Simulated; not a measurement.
# What PBE and CCSD(T) cost for C3H12HfO7Si

C3H12HfO7Si has 24 atoms, and is taken here as neutral and with spin multiplicity 1. A run at the CCSD(T)/def2-TZVP level (444 basis functions) took 62 s, on one NVIDIA H100 GPU and 4 threads of an AMD EPYC 7R13 (Zen 3).

Neighbour distances include: Hf–Si 3.05 Å, Hf–O 1.93 to 2.65 Å, Si–O 1.62 to 1.69 Å, C–O 1.38 Å. Single points, computed with an electronic-structure code. Settings: core potential. Each one ran with one NVIDIA H100 GPU and 4 threads of an AMD EPYC 7R13 (Zen 3).

| Method | Basis | Energy (hartree) | Dipole (D) | Wall time | Notes |
| --- | --- | --- | --- | --- | --- |
| LDA | def2-TZVPP | −980.25231 | 1.01 | 4.4 s | also forces |
| PBE-D4 | def2-TZVPP | −985.55601 | 1.00 | 4.8 s | also forces |
| B97M-V | def2-TZVPP | −986.16879 | 1.08 | 4.9 s | also forces |
| r²SCAN-D4 | def2-TZVPP | −986.07336 | 1.04 | 3.2 s | also forces |
| B3LYP-D4 | def2-TZVPP | −986.47026 | 1.04 | 2.9 s | also forces |
| PBE0-D4 | def2-TZVPP | −985.56145 | 1.05 | 2.9 s | also forces |
| ωB97M-V | def2-TZVPP | −986.08633 | 1.10 | 5.4 s | also forces |
| PBE-QIDH | def2-TZVPP | −985.30703 | – | 3.6 s |  |
| MP2 | def2-TZVPP | −984.45692 | – | 3.9 s |  |
| CCSD(T) | def2-TZVP (444 functions) | −984.51409 | – | 62 s |  |

No ratio to PBE-D4/def2-TZVPP is drawn for the higher levels, because of different settings or a GPU on a shared host.

Each time is the wall time of a single run on a shared host, where other jobs can slow it. Other jobs may have used the GPU too. The times of the program are those of a development build of December 2026. Unless noted, its times include a search for a lower state from other starts. Results belong to these settings; their convergence is not shown here.
